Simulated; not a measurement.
SnGeH3F at 2 levels of theory: results, times and hardware

SnGeH3F has 6 atoms, and is taken here as neutral and with spin multiplicity 1. A run at the r²SCAN-D4/def2-SVP level (87 basis functions) finished in 1.1 s, on 1 thread of an Intel Xeon 6975P-C (Granite Rapids). Every run below took under ten seconds.

Neighbour distances: Ge–F 1.80 Å, Sn–H 1.80 Å, Ge–H 1.67 Å. No bond of normal length joins GeHF and SnH2, which come within 2.86 Å. Single points, computed with an electronic-structure code. Each one ran with 1 thread of an Intel Xeon 6975P-C (Granite Rapids).

Method     Basis                    Energy (hartree)  HOMO–LUMO gap (eV)  Wall time  Notes
r²SCAN-D4  def2-SVP (87 functions)  −2392.58750       1.33                1.1 s      no search from other starts; core potential
HF         STO-3G (53 functions)    −8114.68892       –                   0.46 s

No cost ratio is given, since the runs differ in settings.

The r²SCAN-D4/def2-SVP run was launched with:
    dft run input.yaml --threads 1 --pin off --max-ram 2610MiB --events-out events.jsonl --progress --plain --runs-dir runs

Each time is the wall time of a single run on a shared host, where other jobs can slow it. The program was a development build of December 2026, and later builds may differ in speed. Unless noted, its times include a search for a lower state from other starts. The results hold for the settings shown, and need not be converged.
